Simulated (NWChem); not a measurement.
# What HF and PBE0 cost for C2H3O2S

C2H3O2S (SMILES O=[SH]CC#[O+]) has 8 atoms, and is taken here with a charge of +1 and with spin multiplicity 1. A run at the PBE0/def2-SVP level (89 basis functions) took 41 s in NWChem, on 1 thread of an Intel Xeon Platinum 8488C (Sapphire Rapids). Every run below took under a minute.

Neighbour distances include: S–O 1.42 Å, C–S 2.09 Å, C–O 1.13 Å, C–C 1.35 Å. Single points with forces, computed with NWChem 7.3.0. Each one ran with 1 thread of an Intel Xeon Platinum 8488C (Sapphire Rapids).
- HF (def2-SVP, 89 functions): 17 s; energy −624.02327 hartree, HOMO–LUMO gap 11.77 eV
- B3LYP (6-31G*, 85 functions; Cartesian functions): 45 s; energy −626.25108 hartree, HOMO–LUMO gap 4.54 eV
- PBE0 (def2-SVP, 89 functions): 41 s; energy −625.56586 hartree, HOMO–LUMO gap 4.93 eV

No ratio to HF/def2-SVP is drawn for B3LYP/6-31G* or PBE0/def2-SVP, since the runs differ in settings.

The PBE0/def2-SVP run was launched with `nwchem a.nw > a.out`.

Each time is the wall time of a single run on a host shared with other jobs, which makes it rough. The results hold for the settings shown, and need not be converged.
